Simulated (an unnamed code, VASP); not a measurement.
PbSe2: results and run times by method

The system is a crystal of composition PbSe2. A run at the HSE06 level (6 atoms, 6×6×2 k mesh) took 1.7 min in the unnamed code, on 4 threads of an Arm Neoverse N1.

Cell: 6 atoms, space group P6_3/mmc, edges of 3.988, 3.988 and 11.469 Å, angles of 90°, 90° and 120°, 26.33 Å³ per atom. Single points with forces and stress, computed with the unnamed code. Settings: a 6×6×2 k mesh; no spin polarisation. Hardware for each run: 4 threads of an Arm Neoverse N1.

Method  Basis        Gap (eV)  Pressure (GPa)  Largest force (eV/Å)  Wall time
r²SCAN  PAW, 500 eV  none      1.0             0.011                 8.1 s
HSE06   PAW, 420 eV  none      −0.2            0.013                 1.7 min

No ratio is drawn from the two times, since the runs differ in settings.

Starting cell: 6 atoms, space group P6_3/mmc, edges of 3.960, 3.960 and 11.372 Å, angles of 90°, 90° and 120°, 25.74 Å³ per atom. Relaxation of cell and atoms, run with the unnamed code. Further output: fields on a grid. Settings: plane waves to 500 eV with PAW; a 6×6×2 k mesh; no spin polarisation. r²SCAN+rVV10 took 49 s on 2 threads of an Arm Neoverse V2. Result: relaxed volume 26.35 Å³/atom, no gap.

Starting cell: 6 atoms, space group P6_3/mmc, edges of 3.588, 3.588 and 12.946 Å, angles of 90°, 90° and 120°, 24.05 Å³ per atom. Relaxation of cell and atoms, run with VASP 6.6.1. Settings: plane waves to 500 eV with PAW (Pb_d, Se); a 6×6×2 k mesh; no spin polarisation; PBEsol. Result: relaxed volume 25.79 Å³/atom, no gap.

The HSE06 run was launched with:
    dft run input.yaml --threads 4 --pin off --max-ram 4608MiB --backend cpu --events-out ev --progress --plain --runs-dir out

Each time is the wall time of a single run on a shared host, where other jobs can slow it. The times of the unnamed code are those of a development build of December 2026. The results hold for the settings shown, and need not be converged.
